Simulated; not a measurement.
# CdIn2Te4 at 2 levels of theory: results, times and hardware

The system is a crystal of composition CdIn2Te4. A relaxation of cell and atoms at the r²SCAN+rVV10 level (7 atoms, 6×6×4 k mesh) finished in 4.8 min, on 4 threads of an Arm Neoverse V1. Every run below took under ten minutes.

Starting cell: 7 atoms, space group C2/m, edges of 7.410, 7.410 and 7.323 Å, angles of 104.3°, 104.3° and 34.7°, 31.60 Å³ per atom. Relaxation of cell and atoms, computed with an electronic-structure code. Settings: plane waves to 500 eV with PAW; a 6×6×4 k mesh; no spin polarisation. r²SCAN+rVV10 took 4.8 min on 4 threads of an Arm Neoverse V1. Result: relaxed volume 32.86 Å³/atom, gap 0.13 eV.

Starting cell: 7 atoms, space group P1, edges of 7.437, 7.379 and 7.224 Å, angles of 105°, 104.3° and 34.8°, 31.13 Å³ per atom. Relaxation of cell and atoms, run with an electronic-structure code. Settings: plane waves to 420 eV with PAW; a 4×4×4 k mesh; no spin polarisation. PBEsol took 74 s on 4 threads of an Arm Neoverse V1. Result: relaxed volume 31.53 Å³/atom, no gap.

The r²SCAN+rVV10 run was launched with `dft run input.yaml --threads 4 --pin off --max-ram 4608MiB --backend cpu --events-out ev --progress --plain --runs-dir out`.

Each time is the wall time of a single run on a shared host, where other jobs can slow it. The program was a development build of December 2026, and later builds may differ in speed. Gaps are read on the k mesh, which can miss the band edges. Results belong to these settings; their convergence is not shown here.
